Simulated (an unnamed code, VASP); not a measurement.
# How long does HSE06 take for TiSn7O16?

The system is a periodic cell of composition TiSn7O16. A run at the HSE06 level (72 atoms, 1×1×1 shifted k mesh) took 29 s in the unnamed code, on one NVIDIA GB300 GPU and 8 threads of an Arm Neoverse V2.

Cell: 72 atoms, space group Cmm2, edges of 9.501, 9.501 and 9.556 Å, angles of 90°, 11.98 Å³ per atom. Single point with forces, populations and analysis of states, run with the unnamed code. Settings: plane waves to 420 eV with PAW; a 1×1×1 shifted k mesh; no spin polarisation; symmetry off. HSE06 took 29 s on one NVIDIA GB300 GPU and 8 threads of an Arm Neoverse V2. Result: gap 4.15 eV, largest force 0.169 eV/Å.

Another cell: 72 atoms, edges of 9.495, 9.495 and 9.538 Å, angles of 90°, 11.94 Å³ per atom. Single point with forces, stress and fields on a grid, run with VASP 6.6.1. Settings: plane waves to 520 eV with PAW (O, Sn_d, Ti_sv); a 1×1×1 shifted k mesh; no spin polarisation; symmetry off; PBEsol with 4 MPI ranks on an Intel Xeon Platinum 8259CL (Cascade Lake). Result: gap 1.94 eV, pressure 1.4 GPa, largest force 2.808 eV/Å.

The forces show that the atoms are well away from equilibrium.

The HSE06 run was launched with `dft run in.yaml --threads 8 --pin off --max-ram 118750MiB --runs-dir r --events-out ev --progress --plain --backend cuda --devices 0,`.

Times are wall-clock times, each measured once on a shared host, where other jobs can slow it. Other jobs may have used the GPU too. The unnamed code was a development build of December 2026, and later builds may differ in speed. Gaps are read on the k mesh, which can miss the band edges. The results hold for the settings shown, and need not be converged.
